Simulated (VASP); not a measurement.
# The cost of calculations on Rb2Mn2As2

The system is a disordered cell of composition Rb2Mn2As2. A run at the r²SCAN level (6 atoms, 4×3×3 shifted k mesh) took 13 min in VASP, with 1 MPI rank on an Intel Xeon Platinum 8375C (Ice Lake).

Cell: 6 atoms, edges of 5.981, 5.553 and 5.204 Å, angles of 94.7°, 78.1° and 71.9°, 26.46 Å³ per atom. Single point with forces and stress, run with VASP 6.6.1. Settings: plane waves to 400 eV with PAW (As, Mn_pv, Rb_sv); a 3×4×4 shifted k mesh; no spin polarisation. PBE took 2.0 min with 1 MPI rank on an Intel Xeon Platinum 8375C (Ice Lake). Result: no gap, pressure 0.2 GPa, largest force 3.113 eV/Å.

The forces show that the atoms are well away from equilibrium.

Another structure of this composition: 6 atoms, edges of 5.184, 5.731 and 5.948 Å, angles of 80.2°, 89.6° and 86.2°, 28.96 Å³ per atom. Single point with forces, stress and fields on a grid, computed with VASP 6.6.1. Settings: plane waves to 440 eV with PAW (As, Mn_pv, Rb_sv); a 4×3×3 shifted k mesh; no spin polarisation. r²SCAN took 13 min with 1 MPI rank on an Intel Xeon Platinum 8375C (Ice Lake). Result: gap 0.02 eV, pressure −3.7 GPa, largest force 3.491 eV/Å.

The forces show that the atoms are well away from equilibrium. The time of r²SCAN includes a first step with PBE, which took 79 s.

Each step of the r²SCAN run was launched with `mpirun -np 1 vasp_std > vasp.out`.

Times are wall-clock times, each measured once on a host shared with other jobs, which makes it rough. Gaps lie between the cell's highest filled and lowest empty level on the k mesh. The results hold for the settings shown, and need not be converged.
